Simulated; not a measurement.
What ωB97X and RPA@HF cost for C3H8N2

C3H8N2 (SMILES NC1(N)CC1) has 13 atoms, and is taken here as neutral and with spin multiplicity 3, which need not be its ground state. A run at the RPA@HF/def2-TZVP level (203 basis functions) took 21 s, on 4 threads of an Arm Neoverse V2.

Neighbour distances: C–N 1.43 to 1.44 Å, C–C 1.49 to 1.51 Å, N–H 1.01 Å, C–H 1.08 Å. Single points, computed with an electronic-structure code. Settings: unrestricted. Each run used 4 threads of an Arm Neoverse V2.

Method  Basis                      Energy (hartree)  Correlation energy (hartree)  Wall time  Notes
ωB97X   STO-3G (33 functions)      −225.30003        –                             3.3 s
RPA@HF  def2-TZVP (203 functions)  −228.03986        −1.05101                      21 s       5 frozen orbitals

No ratio is drawn from the two times, since the runs differ in settings.

The RPA@HF/def2-TZVP run was launched with:
    dft run in.yaml --threads 4 --pin off --events-out ev --progress --plain --max-ram 10444MiB

Each time is the wall time of a single run on a shared host, where other jobs can slow it. The program was a development build of December 2026, and later builds may differ in speed. Unless noted, its times include a search for a lower state from other starts. The results hold for the settings shown, and need not be converged.
